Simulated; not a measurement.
# B3N3H6S2 at 3 levels of theory: results, times and hardware

B3N3H6S2 (SMILES SB1NBNB(S)N1) has 14 atoms, and is taken here as neutral and with spin multiplicity 1. A run at the CCSD(T)/def2-SVP level (150 basis functions) took 2.1 min, on 2 threads of an Intel Xeon at 2.5 GHz (Skylake/Cascade Lake). Every run below took under five minutes.

Neighbour distances include: B–S 1.84 Å, B–N 1.43 Å, S–H 1.35 Å, N–H 1.01 Å. Single points, run with an electronic-structure code. Each one ran with 2 threads of an Intel Xeon at 2.5 GHz (Skylake/Cascade Lake).
- MP2 (def2-TZVPP, 354 functions; 16 frozen orbitals): 49 s; energy −1037.65502 hartree, correlation energy −1.24702 hartree
- CCSD(T) (def2-SVP, 150 functions; 16 frozen orbitals): 2.1 min; energy −1036.96020 hartree, correlation energy −1.09208 hartree

No cost ratio is given, since the runs differ in settings.

Another geometry was used too. Neighbour distances include: B–S 1.82 Å, B–N 1.42 Å, S–H 1.33 Å, N–H 1.01 Å. Single point, run with an electronic-structure code. Settings: def2-SVP (150 functions); no search from other starts. r²SCAN-D4 took 8.1 s on 2 threads of an Intel Xeon at 2.5 GHz (Skylake/Cascade Lake). Result: energy −1038.51237 hartree, HOMO–LUMO gap 6.12 eV.

The CCSD(T)/def2-SVP run was launched with `dft run input.yaml --threads 2 --pin off --max-ram 5220MiB --events-out events.jsonl --progress --plain --runs-dir runs`.

Times are wall-clock times, each measured once on a shared host, where other jobs can slow it. The times of the program are those of a development build of December 2026. Unless noted, its times include a search for a lower state from other starts. Results belong to these settings; their convergence is not shown here.
